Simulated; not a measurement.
What PBE and HSE06 cost for Al32CO48

The system is a supercell of composition Al32CO48. A run at the HSE06 level (81 atoms, 1×1×1 k mesh) finished in 17 s, on one NVIDIA H100 GPU and 4 threads of an AMD EPYC 7R13 (Zen 3). Every run below took under a minute.

Cell: 81 atoms, edges of 10.361 Å, angles of 55.3°, 8.65 Å³ per atom. Single points with forces, computed with an electronic-structure code. Settings: no spin polarisation. Hardware for each run: one NVIDIA H100 GPU and 4 threads of an AMD EPYC 7R13 (Zen 3).

Method  Basis                         k mesh         Gap (eV)  Largest force (eV/Å)  Wall time
PBE     PAW (an earlier set), 420 eV  1×1×1 shifted  1.28      0.031                 3.7 s
r²SCAN  PAW (an earlier set), 500 eV  1×1×1          1.76      0.244                 4.7 s
HSE06   PAW (an earlier set), 420 eV  1×1×1          2.97      0.746                 17 s

No ratio to PBE is drawn for r²SCAN or HSE06, since the runs differ in settings.

Each time is the wall time of a single run on a shared host, where other jobs can slow it. Other jobs may have used the GPU too. The times of the program are those of a development build of December 2026. Gaps lie between the cell's highest filled and lowest empty level on the k mesh. The 1×1×1 mesh is coarse, and a denser one would cost more. Results belong to these settings; their convergence is not shown here.
